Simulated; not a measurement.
# Au2Te at 2 levels of theory: results, times and hardware

The system is a crystal of composition Au2Te. A relaxation of cell and atoms at the r²SCAN level (6 atoms, 4×4×4 k mesh) needed 2.2 min, on 1 thread of an Arm Neoverse N1.

Starting cell: 6 atoms, space group Pn-3m, edges of 5.584 Å, angles of 90°, 29.02 Å³ per atom. Relaxation of cell and atoms, computed with an electronic-structure code. Settings: plane waves to 500 eV with PAW; a 4×4×4 k mesh; no spin polarisation. r²SCAN took 2.2 min on 1 thread of an Arm Neoverse N1. Result: relaxed volume 34.10 Å³/atom, gap 2.45 eV.

Starting cell: 6 atoms, space group Pn-3m, edges of 5.540 Å, angles of 90°, 28.35 Å³ per atom. Relaxation of cell and atoms, run with an electronic-structure code. Settings: plane waves to 420 eV with PAW; a 4×4×4 k mesh; no spin polarisation. PBEsol took 45 s on 1 thread of an Arm Neoverse V1. Result: relaxed volume 33.78 Å³/atom, gap 2.09 eV.

The r²SCAN run was launched with `dft run input.yaml --threads 1 --pin off --max-ram 2560MiB --backend cpu --events-out ev --progress --plain --runs-dir out`.

Times are wall-clock times, each measured once on a shared host, where other jobs can slow it. The times of the program are those of a development build of December 2026. Gaps are read on the k mesh, which can miss the band edges. The results hold for the settings shown, and need not be converged.
